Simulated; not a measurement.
# C2H6FSi at 2 levels of theory: results, times and hardware

C2H6FSi (SMILES C[Si](C)F) has 10 atoms, and is taken here as neutral and with spin multiplicity 4, which need not be its ground state. A run at the MP2/def2-TZVPD level (211 basis functions) finished in 27 s, on 4 threads of an Arm Neoverse V2. Every run below took under five minutes.

Neighbour distances: Si–F 1.63 Å, Si–C 1.89 Å, C–H 1.09 to 1.10 Å. Single point, run with an electronic-structure code. Settings: def2-TZVPD (211 functions); unrestricted. PBE0 took 91 s on 1 thread of an Intel Xeon Platinum 8259CL (Cascade Lake). Result: energy −468.68167 hartree.

Another geometry was used too. Neighbour distances: Si–F 1.61 Å, Si–C 1.87 Å, C–H 1.09 to 1.10 Å. Single point with forces, computed with an electronic-structure code. Settings: def2-TZVPD (211 functions); unrestricted. MP2 (no frozen orbitals) took 27 s on 4 threads of an Arm Neoverse V2. Result: energy −468.28244 hartree, correlation energy −0.84341 hartree.

The MP2 run was launched with `dft run in.yaml --threads 4 --pin off --events-out ev --progress --plain --max-ram 10444MiB`.

Each time is the wall time of a single run on a host shared with other jobs, which makes it rough. The times of the program are those of a development build of December 2026. Unless noted, its times include a search for a lower state from other starts. The results hold for the settings shown, and need not be converged.
